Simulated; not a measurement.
Timings for In5Ga3N8: PBEsol and HSE06

The system is a periodic cell of composition In5Ga3N8. A run at the HSE06 level (128 atoms, 1×1×1 k mesh) finished in 74 s, on one NVIDIA GB200 GPU and 8 threads of an Arm Neoverse V2.

Cell: 128 atoms, space group P1, edges of 13.580 Å, angles of 60°, 13.84 Å³ per atom. Single point with forces, populations and analysis of states, computed with an electronic-structure code. Settings: plane waves to 420 eV with PAW; a 1×1×1 k mesh; no spin polarisation. HSE06 took 74 s on one NVIDIA GB200 GPU and 8 threads of an Arm Neoverse V2. Result: gap 1.19 eV, largest force 0.173 eV/Å.

Starting cell: 128 atoms, space group P1, edges of 13.580 Å, angles of 60°, 13.83 Å³ per atom. Relaxation of the atoms and part of the cell, computed with an electronic-structure code. Further output: populations. Settings: plane waves to 420 eV with PAW; a 1×1×1 shifted k mesh; no spin polarisation. PBEsol took 7.2 s on one NVIDIA GB200 GPU and 8 threads of an Arm Neoverse V2. Result: relaxed volume 13.84 Å³/atom, gap 1.48 eV.

The HSE06 run was launched with:
    dft run in.yaml --threads 8 --pin off --max-ram 118750MiB --runs-dir r --events-out ev --progress --plain --backend cuda --devices 0, --max-vram 170GiB

Times are wall-clock times, each measured once on a host shared with other jobs, which makes it rough. Other jobs may have used the GPU too. The times of the program are those of a development build of December 2026. Gaps are read on the k mesh, which can miss the band edges. Results belong to these settings; their convergence is not shown here.
